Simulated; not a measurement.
# How long does MP2 take for Si18NH28?

Si18NH28 has 47 atoms, and is taken here with a charge of +1 and with spin multiplicity 1. A run at the MP2/def2-SVP level (478 basis functions) took 7.0 s, on one NVIDIA H100 GPU and 4 threads of an AMD EPYC 7R13 (Zen 3), building on an earlier run. Every run below took under a minute.

Neighbour distances: Si–Si 2.35 to 2.37 Å, Si–N 1.89 to 1.93 Å, Si–H 1.50 to 1.51 Å, N–H 1.04 Å. Single points, computed with an electronic-structure code. Settings: no search from other starts. Hardware for each run: one NVIDIA H100 GPU and 4 threads of an AMD EPYC 7R13 (Zen 3).
- PBE-D4 (def2-TZVP, 865 functions; density fitting; started from an earlier run; also forces): 10 s; energy −5279.95997 hartree, HOMO–LUMO gap 3.11 eV
- r²SCAN-D4 (def2-TZVP, 865 functions; density fitting; started from an earlier run): 9.0 s; energy −5282.16569 hartree, HOMO–LUMO gap 3.44 eV
- HF (STO-3G, 195 functions): 2.9 s; energy −5211.28851 hartree, HOMO–LUMO gap 14.06 eV
- LC-ωPBE (def2-TZVP, 865 functions; density fitting; started from an earlier run): 11 s; energy −5280.92071 hartree, HOMO–LUMO gap 9.08 eV
- PBE0-D4 (def2-TZVP, 865 functions; density fitting; started from an earlier run): 10 s; energy −5280.48320 hartree, HOMO–LUMO gap 4.77 eV
- MP2 (def2-SVP, 478 functions; 91 frozen orbitals; started from an earlier run): 7.0 s; energy −5271.72062 hartree, correlation energy −1.92566 hartree

No ratio to PBE-D4/def2-TZVP is drawn for the higher levels, since the runs differ in settings.

The MP2/def2-SVP run was launched with `dft run in.yaml --threads 4 --pin off --events-out ev --progress --plain --max-ram 66560MiB --backend cuda --devices 0, --max-vram 37GiB`.

Each time is the wall time of a single run on a shared host, where other jobs can slow it. Other jobs may have used the GPU too. The times of the program are those of a development build of December 2026. The results hold for the settings shown, and need not be converged.
